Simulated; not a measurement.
# NiSi64: results and run times by method

The system is a supercell of composition NiSi64 with a charge of +1 per cell. A run at the HSE06 level (65 atoms, 1×1×1 shifted k mesh) took 26 s, on one NVIDIA GB200 GPU and 8 threads of an Arm Neoverse V2.

Cell: 65 atoms, edges of 10.866 Å, angles of 90°, 19.74 Å³ per atom. Single point with forces, populations and analysis of states, run with an electronic-structure code. Settings: plane waves to 420 eV with PAW; a 1×1×1 shifted k mesh; spin-polarised; symmetry off. HSE06 took 26 s on one NVIDIA GB200 GPU and 8 threads of an Arm Neoverse V2. Result: largest force 0.267 eV/Å.

At one k point in this cell, the results of HSE06 may be off.

Starting cell: 65 atoms, edges of 10.866 Å, angles of 90°, 19.74 Å³ per atom. Its atoms' positions may differ from those above. Relaxation of the atoms, computed with an electronic-structure code. Further output: populations. Settings: plane waves to 420 eV with PAW; a 1×1×1 shifted k mesh; spin-polarised; symmetry off. PBEsol took 13 s on one NVIDIA GB200 GPU and 8 threads of an Arm Neoverse V2. Result: gap 0.09 eV, net moment 0.98 μB.

The HSE06 run was launched with `dft run in.yaml --threads 8 --pin off --max-ram 118750MiB --runs-dir r --events-out ev --progress --plain --backend cuda --devices 0, --max-vram 170GiB`.

Each time is the wall time of a single run on a shared host, where other jobs can slow it. Other jobs may have used the GPU too. The program was a development build of December 2026, and later builds may differ in speed. With spin, its times can include a search for a lower state. Gaps lie between the cell's highest filled and lowest empty level on the k mesh. The results hold for the settings shown, and need not be converged.
